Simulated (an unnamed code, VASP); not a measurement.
# The cost of calculations on K16I3Br13

The system is a periodic cell of composition K16I3Br13. A run at the HSE06 level (64 atoms, 1×1×1 k mesh) took 37 s in the unnamed code, on one NVIDIA GB300 GPU and 8 threads of an Arm Neoverse V2.

Cell: 64 atoms, space group P1, edges of 13.290 Å, angles of 90°, 36.68 Å³ per atom. Single point with forces, populations and analysis of states, computed with the unnamed code. Settings: plane waves to 420 eV with PAW; a 1×1×1 k mesh; no spin polarisation. HSE06 took 37 s on one NVIDIA GB300 GPU and 8 threads of an Arm Neoverse V2. Result: gap 5.16 eV, largest force 0.010 eV/Å.

The cell is the same as above. Single point with forces and stress, computed with VASP 6.6.1. Settings: plane waves to 500 eV with PAW (Br, I, K_sv); a 1×1×1 shifted k mesh; no spin polarisation; symmetry off; PBEsol. Result: gap 4.40 eV, pressure 0.0 GPa, largest force 0.012 eV/Å.

The HSE06 run was launched with `dft run in.yaml --threads 8 --pin off --max-ram 118750MiB --runs-dir r --events-out ev --progress --plain --backend cuda --devices 0,`.

Times are wall-clock times, each measured once on a host shared with other jobs, which makes it rough. Other jobs may have used the GPU too. The unnamed code was a development build of December 2026, and later builds may differ in speed. Gaps are read on the k mesh, which can miss the band edges. Results belong to these settings; their convergence is not shown here.
